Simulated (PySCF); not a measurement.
# C6H18GaNSi: results and run times by method

C6H18GaNSi (SMILES C[N+]1(C)[GaH2-][CH2]CC1C[SiH3]) has 27 atoms, and is taken here as neutral and with spin multiplicity 1. An NMR calculation at the PBE0/pcSseg-1 level (274 basis functions) took 2.6 min in PySCF, on 1 thread of an Intel Xeon at 2.7 GHz. Every run below took under five minutes.

Neighbour distances include: Ga–N 2.18 Å, Ga–C 2.00 Å, Si–C 1.89 Å, C–N 1.46 to 1.50 Å. NMR calculations, run with PySCF 2.14.0 (with in-house routines). Settings: pcSseg-1 (274 functions); density fitting. Each run used 1 thread of an Intel Xeon at 2.7 GHz.

| Method | Mean C shielding (ppm) | Mean H shielding (ppm) | HOMO–LUMO gap (eV) | Wall time | Notes |
| --- | --- | --- | --- | --- | --- |
| PBE | 145.5 | 28.76 | 5.23 | 2.7 min |  |
| PBE0 | 151.7 | 28.95 | 7.25 | 2.6 min | also field gradients |

No cost ratio is given, since the runs differ in settings.

Times are wall-clock times, each measured once on a host shared with other jobs, which makes it rough. The results hold for the settings shown, and need not be converged.
